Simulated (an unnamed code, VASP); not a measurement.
Timings for Sr7: PBE and more

The system is a slab of composition Sr7.

Starting cell: 7 atoms, edges of 4.299, 4.299 and 41.062 Å, angles of 90°, 90° and 60°. Relaxations of the atoms, computed with VASP 6.6.1. Settings: no spin polarisation.

Method  Basis                k mesh   Gap (eV)  Wall time  Hardware                                         Notes
PBE     PAW (Sr_sv), 520 eV  12×12×1  none      1.8 h      1 MPI rank, Intel Xeon 6975P-C (Granite Rapids)  also fields on a grid
PBEsol  PAW (Sr_sv), 450 eV  11×11×1  none      2.1 h      1 MPI rank, Intel Xeon

No cost ratio is given, since the runs differ in hardware and settings. A busy host probably lengthened the run of PBE.

Another structure of this composition: 7 atoms, edges of 4.314, 4.314 and 41.132 Å, angles of 90°, 90° and 60°. Single point with forces, computed with the unnamed code. Settings: plane waves to 500 eV with PAW; an 11×11×1 k mesh; no spin polarisation; r²SCAN. Result: no gap, largest force 0.071 eV/Å.

A busy host probably lengthened the run of r²SCAN.

The r²SCAN run was launched with:
    dft run input.yaml --threads 2 --pin off --max-ram 4096MiB --backend cpu --events-out ev --progress --plain --runs-dir out

Times are wall-clock times, each measured once on a host shared with other jobs, which makes it rough. The results hold for the settings shown, and need not be converged.
